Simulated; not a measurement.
# Timings for TiHO: PBE, CCSDT(Q) and more

TiHO has 3 atoms, and is taken here as neutral and with spin multiplicity 6, which need not be its ground state. A run at the CCSDT(Q)/def2-SVP level (50 basis functions) needed 3.2 min, on 1 thread of an Arm Neoverse V1.

Neighbour distances: Ti–O 1.83 Å, O–H 0.96 Å. Single points, run with an electronic-structure code. Settings: unrestricted.

| Method | Basis | Energy (hartree) | Correlation energy (hartree) | Wall time | Hardware | Notes |
| --- | --- | --- | --- | --- | --- | --- |
| PBE | def2-SVP (50 functions) | −924.53573 | – | 27 s | 1 thread, Arm Neoverse V1 |  |
| r²SCAN | def2-SVP (50 functions) | −924.78504 | – | 1.7 min | 1 thread, Arm Neoverse V1 |  |
| HF | def2-SVP (50 functions) | −923.52018 | – | 12 s | 1 thread, Arm Neoverse V1 |  |
| B3LYP | def2-SVP (50 functions) | −924.86179 | – | 25 s | 1 thread, Arm Neoverse V1 |  |
| PBE0 | def2-SVP (50 functions) | −924.57065 | – | 16 s | 1 thread, Arm Neoverse V1 |  |
| ωB97M-V | def2-SVP (50 functions) | −924.75819 | – | 2.7 min | 1 thread, Arm Neoverse V1 |  |
| B2PLYP | def2-SVP (50 functions) | −924.51792 | – | 42 s | 1 thread, Arm Neoverse V1 | 10 frozen orbitals |
| RPA@PBE | def2-SVP (50 functions) | −923.85143 | −0.36502 | 38 s | 1 thread, Arm Neoverse V1 | 10 frozen orbitals |
| CCSD(T) | def2-SVP (50 functions) | −923.72176 | −0.20158 | 93 s | 1 thread, Arm Neoverse V1 | 10 frozen orbitals |
| CCSD(T) | def2-TZVPP (109 functions) | −924.01211 | −0.27318 | 69 s | 1 × NVIDIA H100 + 2 threads, AMD EPYC 7R13 (Zen 3) | 10 frozen orbitals |
| CCSDT(Q) | def2-SVP (50 functions) | −923.72267 | −0.20249 | 3.2 min | 1 thread, Arm Neoverse V1 | 10 frozen orbitals |

No ratio to PBE/def2-SVP is drawn for the higher levels, because of different hardware or settings or searches for a lower state. Some correlated runs don't start from the lowest Hartree–Fock determinant. CCSDT(Q)/def2-SVP lies 0.91 millihartree below CCSD(T)/def2-SVP.

The CCSDT(Q)/def2-SVP run was launched with `dft run in.yaml --threads 1 --pin off --events-out ev --progress --plain --max-ram 2393MiB`.

Each time is the wall time of a single run on a shared host, where other jobs can slow it. Other jobs may have used the GPU too. The times of the program are those of a development build of December 2026. Unless noted, its times include a search for a lower state from other starts. Results belong to these settings; their convergence is not shown here.
